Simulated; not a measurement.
# How long does RPA@PBE take for NaBNH6F?

NaBNH6F has 10 atoms, and is taken here as neutral and with spin multiplicity 1. A run at the RPA@PBE/aug-cc-pVDZ level (150 basis functions) took 32 s, on 1 thread of an Intel Xeon at 2.5 GHz (Skylake/Cascade Lake). Every run below took under a minute.

Neighbour distances include: Na–F 1.80 Å, Na–B 2.63 Å, B–N 1.61 Å, Na–H 2.19 to 2.44 Å. Single points, computed with an electronic-structure code. Settings: aug-cc-pVDZ (150 functions). Each one ran with 1 thread of an Intel Xeon at 2.5 GHz (Skylake/Cascade Lake).

| Method | Energy (hartree) | Correlation energy (hartree) | Wall time | Notes |
| --- | --- | --- | --- | --- |
| BLYP-D3(BJ) | −345.40441 | – | 13 s |  |
| PBEsol-D3(BJ) | −344.06873 | – | 12 s |  |
| HF | −344.00908 | – | 4.2 s |  |
| B3LYP | −345.47727 | – | 13 s |  |
| r²SCAN0 | −345.30204 | – | 22 s |  |
| r²SCANh | −345.31731 | – | 21 s |  |
| MP2 | −344.56362 | −0.55452 | 12 s | 4 frozen orbitals |
| RPA@PBE | −344.87349 | −0.89886 | 32 s | 4 frozen orbitals |

On like hardware and at like settings, B3LYP took about as long as BLYP-D3(BJ), and MP2 about 0.89 times as long. A ratio under one can come from fewer iterations or a quieter host. No ratio to BLYP-D3(BJ) is drawn for RPA@PBE, because of searches for a lower state.

The RPA@PBE run was launched with `dft run in.yaml --threads 1 --pin off --max-ram 2610MiB --events-out events.jsonl --progress --plain --runs-dir runs`.

Each time is the wall time of a single run on a shared host, where other jobs can slow it. The program was a development build of December 2026, and later builds may differ in speed. Unless noted, its times include a search for a lower state from other starts. Results belong to these settings; their convergence is not shown here.
